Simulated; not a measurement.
What PBE and CCSD(T) cost for C4H9F4OTa

C4H9F4OTa has 19 atoms, and is taken here as neutral and with spin multiplicity 1. A run at the CCSD(T)/def2-TZVPP level needed 40 s, on one NVIDIA H100 GPU and 4 threads of an AMD EPYC 7R13 (Zen 3). Every run below took under a minute.

Neighbour distances include: Ta–F 1.88 to 1.89 Å, Ta–O 1.82 Å, C–O 1.44 Å, C–C 1.52 Å. Single points, run with an electronic-structure code. Settings: def2-TZVPP; core potential. Hardware for each run: one NVIDIA H100 GPU and 4 threads of an AMD EPYC 7R13 (Zen 3).

Method     Energy (hartree)  Dipole (D)  Wall time  Notes
PBE-D4     −689.47933        5.15        5.6 s      also forces
r²SCAN-D4  −689.85540        5.25        6.5 s      also forces
B3LYP-D4   −690.15688        5.29        6.3 s      also forces
PBE0-D4    −689.44563        5.28        6.1 s      also forces
ωB97M-V    −689.81630        5.19        6.1 s      also forces
B2PLYP     −689.58216        –           6.5 s
MP2        −688.66564        –           5.8 s
CCSD(T)    −688.76983        –           40 s

No ratio to PBE-D4 is drawn for the higher levels, because of different settings or a GPU on a shared host.

Each time is the wall time of a single run on a host shared with other jobs, which makes it rough. Other jobs may have used the GPU too. The program was a development build of December 2026, and later builds may differ in speed. Unless noted, its times include a search for a lower state from other starts. Results belong to these settings; their convergence is not shown here.
